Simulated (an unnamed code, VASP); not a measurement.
# How long does HSE06 take for CuB17N17?

The system is a supercell of composition CuB17N17 with a charge of −1 per cell. A run at the HSE06 level (35 atoms, 1×1×1 shifted k mesh) needed 26 s in the unnamed code, on 8 threads of an Arm Neoverse V1, building on an earlier run.

Cell: 35 atoms, edges of 7.465, 7.465 and 6.495 Å, angles of 90°, 90° and 120°, 8.96 Å³ per atom. Single points with forces, run with the unnamed code. Settings: a 1×1×1 shifted k mesh; no spin polarisation. Hardware for each run: 8 threads of an Arm Neoverse V1.

| Method | Basis | Gap (eV) | Largest force (eV/Å) | Wall time | Notes |
| --- | --- | --- | --- | --- | --- |
| PBE | PAW (an earlier set), 550 eV | 2.54 | 0.018 | 3.4 s |  |
| r²SCAN | PAW (an earlier set), 500 eV | 2.93 | 0.128 | 4.7 s |  |
| HSE06 | PAW (an earlier set), 420 eV | 3.86 | 0.294 | 26 s | started from an earlier run; also populations and analysis of states |

No ratio to PBE is drawn for r²SCAN or HSE06, since the runs differ in settings.

The cell is the same as above. Single points with forces and stress, run with VASP 6.6.1. Settings: no spin polarisation. Hardware for each run: 1 MPI rank on an Intel Xeon.

| Method | Basis | k mesh | Largest force (eV/Å) | Notes |
| --- | --- | --- | --- | --- |
| PBE | PAW (B, Cu, N), 520 eV | 1×1×1 | 0.952 |  |
| r²SCAN | PAW (B, Cu, N), 580 eV | 1×1×1 shifted | 0.151 | symmetry off |
| HSE06 | PAW (B, Cu, N), 520 eV | 1×1×1 shifted | 0.287 | PRECFOCK = Fast; symmetry off |

The HSE06 (unnamed code) run was launched with `dft run input.yaml --threads 8 --pin off --max-ram 19783MiB --backend cpu --events-out ev --progress --plain --runs-dir out`.

Each time is the wall time of a single run on a shared host, where other jobs can slow it. The unnamed code was a development build of December 2026, and later builds may differ in speed. Gaps lie between the cell's highest filled and lowest empty level on the k mesh. The 1×1×1 mesh is coarse, and a denser one would cost more. The results hold for the settings shown, and need not be converged.
